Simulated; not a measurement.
# How long does r²SCAN take for C2H4AlI?

C2H4AlI has 8 atoms, and is taken here as neutral and with spin multiplicity 1. A run at the r²SCAN-D4/def2-SVP level (92 basis functions) finished in 8.1 s, on 1 thread of an AMD EPYC (Zen 3). Every run below took under ten seconds.

Neighbour distances: Al–I 2.56 Å, C–C 1.34 Å, C–H 1.08 Å. No bond of normal length joins C2H4 and AlI, which come within 2.60 Å. Single points, run with an electronic-structure code. Each one ran with 1 thread of an AMD EPYC (Zen 3).
- r²SCAN-D4 (def2-SVP, 92 functions; no search from other starts; core potential): 8.1 s; energy −618.64954 hartree
- HF (STO-3G, 50 functions): 2.5 s; energy −7166.81303 hartree

No cost ratio is given, since the runs differ in settings. A busy host probably lengthened the run of HF/STO-3G.

The r²SCAN-D4/def2-SVP run was launched with `dft run input.yaml --threads 1 --pin off --max-ram 2610MiB --events-out events.jsonl --progress --plain --runs-dir runs`.

Each time is the wall time of a single run on a shared host, where other jobs can slow it. The times of the program are those of a development build of December 2026. Unless noted, its times include a search for a lower state from other starts. The results hold for the settings shown, and need not be converged.
